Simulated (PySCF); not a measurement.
# The cost of calculations on C5H3ClFN

C5H3ClFN (SMILES Fc1cccc(Cl)n1) has 11 atoms, and is taken here as neutral and with spin multiplicity 1. An NMR calculation at the PBE0/pcSseg-2 level (337 basis functions) took 66 s in PySCF, on 1 thread of an AMD EPYC 7R43 (Zen 3). Every run below took under five minutes.

Neighbour distances include: C–Cl 1.73 Å, C–F 1.33 Å, C–N 1.31 to 1.32 Å, C–C 1.38 to 1.39 Å. NMR calculations, computed with PySCF 2.14.0 (with in-house routines). Settings: pcSseg-2 (337 functions); density fitting. Each one ran with 1 thread of an AMD EPYC 7R43 (Zen 3).
- KT3: 89 s; mean C shielding 46.8 ppm, mean H shielding 24.56 ppm, HOMO–LUMO gap 4.37 eV
- B97-2: 48 s; mean C shielding 40.6 ppm, mean H shielding 24.34 ppm, HOMO–LUMO gap 5.96 eV
- PBE0 (also field gradients): 66 s; mean C shielding 38.5 ppm, mean H shielding 24.15 ppm, HOMO–LUMO gap 6.24 eV
- ωB97X-D: 70 s; mean C shielding 36.9 ppm, mean H shielding 24.23 ppm, HOMO–LUMO gap 9.74 eV

With matching settings and hardware, ωB97X-D took about 0.79 times as long as KT3. A ratio under one can come from fewer iterations or a quieter host. No ratio to KT3 is drawn for PBE0, since the runs differ in settings.

Each time is the wall time of a single run on a host shared with other jobs, which makes it rough. The results hold for the settings shown, and need not be converged.
